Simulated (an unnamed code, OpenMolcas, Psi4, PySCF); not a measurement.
What PBE and CCSD(T) cost for Si4H10

Si4H10 has 14 atoms, and is taken here as neutral and with spin multiplicity 1. A run at the CCSD(T)/def2-TZVPP level (308 basis functions) finished in 10 s in the unnamed code, on one NVIDIA H100 GPU and 4 threads of an AMD EPYC 7R13 (Zen 3).

Neighbour distances: Si–Si 2.34 Å, Si–H 1.49 Å. The geometry need not be a minimum. Single points, computed with the unnamed code. Hardware for each run: one NVIDIA H100 GPU and 4 threads of an AMD EPYC 7R13 (Zen 3).

Method     Basis                       Energy (hartree)  Correlation energy (hartree)  HOMO–LUMO gap (eV)  Wall time  Notes
LDA        def2-TZVPP (308 functions)  −1159.26477       –                             –                   3.0 s
PBE-D4     def2-TZVPP (308 functions)  −1163.39621       –                             –                   4.3 s
B97M-V     def2-TZVPP (308 functions)  −1163.71458       –                             –                   5.5 s
r²SCAN-D4  def2-TZVPP (308 functions)  −1163.89726       –                             –                   3.7 s
B3LYP-D4   def2-TZVPP (308 functions)  −1164.12266       –                             –                   4.2 s
PBE0-D4    def2-TZVPP (308 functions)  −1163.52127       –                             7.74                4.3 s
ωB97M-V    def2-TZVPP (308 functions)  −1163.88130       –                             –                   8.5 s
B2PLYP     def2-TZVPP (308 functions)  −1163.50491       –                             –                   10 s       20 frozen orbitals
MP2        def2-QZVPP (580 functions)  −1162.17012       −0.55176                      –                   9.5 s      20 frozen orbitals
RPA@PBE    def2-TZVPP (308 functions)  −1162.56828       −1.05473                      –                   7.0 s      20 frozen orbitals
CCSD(T)    def2-TZVPP (308 functions)  −1162.20716       −0.62442                      –                   10 s       20 frozen orbitals

No ratio to PBE-D4/def2-TZVPP is drawn for the higher levels, because of different settings or a GPU on a shared host. A busy host probably lengthened several of these runs.

Neighbour distances: Si–Si 2.34 Å, Si–H 1.49 Å. Single points, run with Psi4 1.11. Settings: 6-31G* (92 functions).

Method   Energy (hartree)  Correlation energy (hartree)  HOMO–LUMO gap (eV)  Dipole (D)  Hardware                                       Notes
PBE      −1163.26161       –                             6.15                0.10        1 thread, AMD EPYC 7R43 (Zen 3)                also forces
r²SCAN   −1163.77705       –                             6.70                0.09        1 thread, Intel Xeon 6975P-C (Granite Rapids)
HF       −1161.46361       –                             13.63               0.17        1 thread, AMD EPYC 9R45 (Zen 5)                also forces
B3LYP    −1163.97674       –                             7.66                0.14        1 thread, Intel Xeon 6975P-C (Granite Rapids)  also forces
B2PLYP   −1163.32480       –                             –                   –           1 thread, Intel Xeon Platinum 8175M (Skylake)  20 frozen orbitals; density fitting for correlation
MP2      −1161.78272       −0.31910                      –                   –           1 thread, AMD EPYC 9R45 (Zen 5)                20 frozen orbitals
MP3      −1161.84291       −0.37929                      –                   –           1 thread, Intel Xeon Platinum 8175M (Skylake)  20 frozen orbitals
CCSD(T)  −1161.87216       −0.40854                      –                   –           1 thread, AMD EPYC 9R45 (Zen 5)                20 frozen orbitals

MP2 gives 78 % of the correlation energy of CCSD(T).

The geometry is the same as just above. Single points, computed with PySCF 2.14.0. Settings: 6-31G* (92 functions).

Method   Energy (hartree)  Correlation energy (hartree)  HOMO–LUMO gap (eV)  Dipole (D)  Hardware                                             Notes
PBE      −1163.26161       –                             6.15                0.10        1 thread, AMD EPYC (Zen 3)
r²SCAN   −1163.77710       –                             6.70                0.09        1 thread, AMD EPYC (Zen 3)
B3LYP    −1163.97674       –                             7.66                0.14        1 thread, AMD EPYC (Zen 3)
B2PLYP   −1163.32499       –                             –                   –           1 thread, Intel Xeon Platinum 8259CL (Cascade Lake)  20 frozen orbitals
CCSD(T)  −1161.87216       −0.40854                      –                   –           1 thread, AMD EPYC (Zen 3)                           20 frozen orbitals

The geometry is the same as just above. Single points, computed with OpenMolcas 26.06. Settings: 6-31G* (92 functions). Each one ran with 1 thread of an Intel Xeon Platinum 8259CL (Cascade Lake).

Method   Energy (hartree)  Correlation energy (hartree)  HOMO–LUMO gap (eV)  Dipole (D)  Notes
PBE      −1163.26161       –                             6.15                0.10        also forces
r²SCAN   −1163.77716       –                             6.70                0.09        also forces
HF       −1161.46361       –                             13.63               0.17        also forces
PBE0     −1163.39545       –                             8.02                0.10        also forces
B2PLYP   −1163.32499       –                             –                   –           20 frozen orbitals
MP2      −1161.78272       −0.31910                      –                   –           20 frozen orbitals
CCSD(T)  −1161.87216       −0.40854                      –                   –           20 frozen orbitals

MP2 gives 78 % of the correlation energy of CCSD(T).

The CCSD(T)/def2-TZVPP run was launched with:
    dft run in.yaml --threads 4 --pin off --events-out ev --progress --plain --max-ram 66560MiB --backend cuda --devices 0, --max-vram 37GiB

Each time is the wall time of a single run on a host shared with other jobs, which makes it rough. Other jobs may have used the GPU too. The times of the unnamed code are those of a development build of December 2026. Unless noted, its times include a search for a lower state from other starts. The results hold for the settings shown, and need not be converged.
